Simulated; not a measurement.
Zn31AlS32: results and run times by method

The system is a supercell of composition Zn31AlS32 with a charge of −1 per cell. A run at the HSE06 level (64 atoms, 1×1×1 shifted k mesh) took 23 s, on one NVIDIA GB200 GPU and 8 threads of an Arm Neoverse V2. Every run below took under a minute.

Cell: 64 atoms, edges of 10.713 Å, angles of 90°, 19.21 Å³ per atom. Single point with forces, populations and analysis of states, run with an electronic-structure code. Settings: plane waves to 420 eV with PAW; a 1×1×1 shifted k mesh; no spin polarisation; symmetry off. HSE06 took 23 s on one NVIDIA GB200 GPU and 8 threads of an Arm Neoverse V2. Result: largest force 0.267 eV/Å.

At one k point in this cell, the results of HSE06 may be off.

Starting cell: 64 atoms, edges of 10.713 Å, angles of 90°, 19.21 Å³ per atom. Its atoms' positions may differ from those above. Relaxation of the atoms, computed with an electronic-structure code. Further output: populations. Settings: plane waves to 420 eV with PAW; a 1×1×1 shifted k mesh; no spin polarisation; symmetry off. PBEsol took 4.4 s on one NVIDIA GB200 GPU and 8 threads of an Arm Neoverse V2. Result: gap 0.37 eV.

The HSE06 run was launched with:
    dft run in.yaml --threads 8 --pin off --max-ram 118750MiB --runs-dir r --events-out ev --progress --plain --backend cuda --devices 0, --max-vram 170GiB

Each time is the wall time of a single run on a host shared with other jobs, which makes it rough. Other jobs may have used the GPU too. The program was a development build of December 2026, and later builds may differ in speed. Gaps lie between the cell's highest filled and lowest empty level on the k mesh. The results hold for the settings shown, and need not be converged.
